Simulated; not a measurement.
# What PBEsol and HSE06 cost for Ge5Si3O16

The system is a periodic cell of composition Ge5Si3O16. A run at the HSE06 level (72 atoms, 1×1×1 k mesh) finished in 4.5 min, on 7 threads of an Arm Neoverse V2. Every run below took under five minutes.

Starting cell: 72 atoms, space group P1, edges of 9.951, 9.951 and 11.191 Å, angles of 90°, 90° and 120°, 13.33 Å³ per atom. Relaxation of the atoms and part of the cell, computed with an electronic-structure code. Further output: populations. Settings: plane waves to 420 eV with PAW; a 1×1×1 shifted k mesh; no spin polarisation. PBEsol took 51 s on 7 threads of an Arm Neoverse V2. Result: relaxed volume 13.27 Å³/atom, gap 4.84 eV.

Another cell: 72 atoms, space group P1, edges of 9.956, 9.930 and 11.161 Å, angles of 90°, 90° and 120°, 13.27 Å³ per atom. Single point with forces, populations and analysis of states, computed with an electronic-structure code. Settings: plane waves to 420 eV with PAW; a 1×1×1 k mesh; no spin polarisation. HSE06 took 4.5 min on 7 threads of an Arm Neoverse V2. Result: gap 5.87 eV, largest force 0.464 eV/Å.

Each time is the wall time of a single run on a shared host, where other jobs can slow it. The program was a development build of December 2026, and later builds may differ in speed. Gaps are read on the k mesh, which can miss the band edges. The 1×1×1 mesh is coarse, and a denser one would cost more. Results belong to these settings; their convergence is not shown here.
